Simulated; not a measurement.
# The cost of calculations on Si5H2

Si5H2 has 7 atoms, and is taken here with a charge of −1 and with spin multiplicity 2. A run at the PBE0-D4/def2-TZVPD level (233 basis functions) took 23 s, on 4 threads of an Arm Neoverse V2, building on an earlier run.

Neighbour distances: Si–Si 2.33 Å, Si–H 1.48 Å. Single points, run with an electronic-structure code. Settings: def2-TZVPD (233 functions); unrestricted; no search from other starts; started from an earlier run. Each run used 4 threads of an Arm Neoverse V2.

| Method | Energy (hartree) | Wall time |
| --- | --- | --- |
| PBE-D4 | −1447.99506 | 14 s |
| r²SCAN-D4 | −1448.57282 | 35 s |
| PBE0-D4 | −1448.11108 | 23 s |

No ratio to PBE-D4 is drawn for r²SCAN-D4 or PBE0-D4, because of a start from an earlier run. The highest filled level lies above zero in at least one run, where the extra charge is then held only by the finite basis.

The PBE0-D4 run was launched with `dft run in.yaml --threads 4 --pin off --events-out ev --progress --plain --max-ram 3916MiB`.

Each time is the wall time of a single run on a shared host, where other jobs can slow it. The times of the program are those of a development build of December 2026. The results hold for the settings shown, and need not be converged.
